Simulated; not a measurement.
The cost of calculations on ZnSnSiF2

ZnSnSiF2 has 5 atoms, and is taken here as neutral and with spin multiplicity 1. A run at the r²SCAN-D4/def2-SVP level (103 basis functions) took 5.4 s, on 1 thread of an Arm Neoverse V2.

Neighbour distances: Sn–Si 2.43 Å, Sn–F 2.20 Å, Zn–Si 2.42 Å, Si–F 1.66 Å. Single points, computed with an electronic-structure code. Hardware for each run: 1 thread of an Arm Neoverse V2.

Method     Basis                     Energy (hartree)  HOMO–LUMO gap (eV)  Wall time  Notes
r²SCAN-D4  def2-SVP (103 functions)  −2482.36078       1.03                5.4 s      no search from other starts; core potential
HF         STO-3G (64 functions)     −8202.17194       –                   9.3 s

No ratio is drawn from the two times, since the runs differ in settings.

The r²SCAN-D4/def2-SVP run was launched with:
    dft run input.yaml --threads 1 --pin off --max-ram 2610MiB --events-out events.jsonl --progress --plain --runs-dir runs

Times are wall-clock times, each measured once on a shared host, where other jobs can slow it. The program was a development build of December 2026, and later builds may differ in speed. Unless noted, its times include a search for a lower state from other starts. The results hold for the settings shown, and need not be converged.
